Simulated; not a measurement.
# How long does CCSD(T) take for CH7GaOSn?

CH7GaOSn (SMILES [CH3][Ga]([OH])[SnH3]) has 11 atoms, and is taken here as neutral and with spin multiplicity 1. A run at the CCSD(T)/def2-TZVPP level (258 basis functions) needed 6.3 min, on 4 threads of an Arm Neoverse V2. Every run below took under ten minutes.

Neighbour distances include: Ga–Sn 2.62 Å, Ga–O 1.80 Å, Ga–C 1.96 Å, Sn–H 1.71 Å. Single points, run with an electronic-structure code. Settings: core potential. Each one ran with 4 threads of an Arm Neoverse V2.

| Method | Basis | Energy (hartree) | Correlation energy (hartree) | HOMO–LUMO gap (eV) | Dipole (D) | Wall time | Notes |
| --- | --- | --- | --- | --- | --- | --- | --- |
| LDA | def2-TZVPP (258 functions) | −2252.45674 | – | 4.07 | – | 1.4 s |  |
| revPBE-D4 | def2-TZVPP (258 functions) | −2256.66360 | – | 4.17 | – | 2.4 s |  |
| B97M-V | def2-TZVPP (258 functions) | −2256.38811 | – | 4.43 | – | 11 s |  |
| r²SCAN-D4 | def2-TZVPP (258 functions) | −2256.78560 | – | 4.54 | 0.62 | 5.5 s | also forces |
| BHLYP-D4 | def2-TZVPP (258 functions) | −2256.62386 | – | 7.59 | – | 4.0 s |  |
| HSE06-D4 | def2-TZVPP (258 functions) | −2256.39274 | – | 5.17 | – | 4.3 s |  |
| PBE0-D4 | def2-TZVPP (258 functions) | −2256.40187 | – | 5.92 | – | 3.9 s |  |
| B2PLYP | def2-TZVPP (258 functions) | −2256.11038 | – | – | – | 7.5 s | 15 frozen orbitals |
| MP2 | def2-QZVPP (495 functions) | −2255.01443 | −1.48325 | – | – | 31 s | 15 frozen orbitals |
| RPA@PBE | def2-TZVPP (258 functions) | −2254.94840 | −1.53944 | – | – | 6.5 s | 15 frozen orbitals |
| CCSD(T) | def2-TZVPP (258 functions) | −2254.53096 | −1.04735 | – | – | 6.3 min | 15 frozen orbitals |

On like hardware and at like settings, B2PLYP/def2-TZVPP took about 5.2 times as long as LDA/def2-TZVPP, RPA@PBE/def2-TZVPP about 4.5 times and CCSD(T)/def2-TZVPP about 260 times. No ratio to LDA/def2-TZVPP is drawn for r²SCAN-D4/def2-TZVPP or MP2/def2-QZVPP, since the runs differ in settings.

The CCSD(T)/def2-TZVPP run was launched with `dft run in.yaml --threads 4 --pin off --events-out ev --progress --plain --max-ram 10444MiB`.

Times are wall-clock times, each measured once on a shared host, where other jobs can slow it. The times of the program are those of a development build of December 2026. Unless noted, its times include a search for a lower state from other starts. Results belong to these settings; their convergence is not shown here.
